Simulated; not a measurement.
BSiNH5OCl: results and run times by method

BSiNH5OCl (SMILES NB(Cl)O[SiH3]) has 10 atoms, and is taken here as neutral and with spin multiplicity 1. A run at the CCSD(T)/def2-TZVPP level (247 basis functions) needed 2.3 min, on 4 threads of an Arm Neoverse V1.

Neighbour distances include: B–Cl 1.78 Å, Si–O 1.64 Å, B–O 1.36 Å, B–N 1.40 Å. Single points, run with an electronic-structure code. Each one ran with 4 threads of an Arm Neoverse V1.

Method      Basis                       Energy (hartree)  Correlation energy (hartree)  HOMO–LUMO gap (eV)  Dipole (D)  Wall time  Notes
LDA         def2-TZVPP (247 functions)  −903.85741        –                             5.83                –           1.3 s
BLYP-D4     def2-TZVPP (247 functions)  −907.75920        –                             5.91                –           2.1 s
B97M-V      def2-TZVPP (247 functions)  −907.58405        –                             6.51                –           8.5 s
r²SCAN-D4   def2-TZVPP (247 functions)  −907.65742        –                             6.72                2.86        4.9 s      also forces
HSE06-D4    def2-TZVPP (247 functions)  −907.32373        –                             7.44                –           3.4 s
PBE0-D4     def2-TZVPP (247 functions)  −907.34664        –                             8.22                –           3.0 s
r²SCANh-D4  def2-TZVPP (247 functions)  −907.64737        –                             7.53                –           5.5 s
B2PLYP      def2-TZVPP (247 functions)  −907.43151        –                             –                   –           5.5 s      13 frozen orbitals
MP2         def2-QZVPP (461 functions)  −906.57986        −0.92360                      –                   –           20 s       13 frozen orbitals
RPA@PBE     def2-TZVPP (247 functions)  −906.97249        −1.40731                      –                   –           5.5 s      13 frozen orbitals
CCSD(T)     def2-TZVPP (247 functions)  −906.56049        −0.93409                      –                   –           2.3 min    13 frozen orbitals

On like hardware and at like settings, B2PLYP/def2-TZVPP took about 4.2 times as long as LDA/def2-TZVPP, RPA@PBE/def2-TZVPP about 4.2 times and CCSD(T)/def2-TZVPP about 110 times. No ratio to LDA/def2-TZVPP is drawn for r²SCAN-D4/def2-TZVPP or MP2/def2-QZVPP, since the runs differ in settings.

The CCSD(T)/def2-TZVPP run was launched with:
    dft run in.yaml --threads 4 --pin off --events-out ev --progress --plain --max-ram 10444MiB

Times are wall-clock times, each measured once on a shared host, where other jobs can slow it. The times of the program are those of a development build of December 2026. Unless noted, its times include a search for a lower state from other starts. Results belong to these settings; their convergence is not shown here.
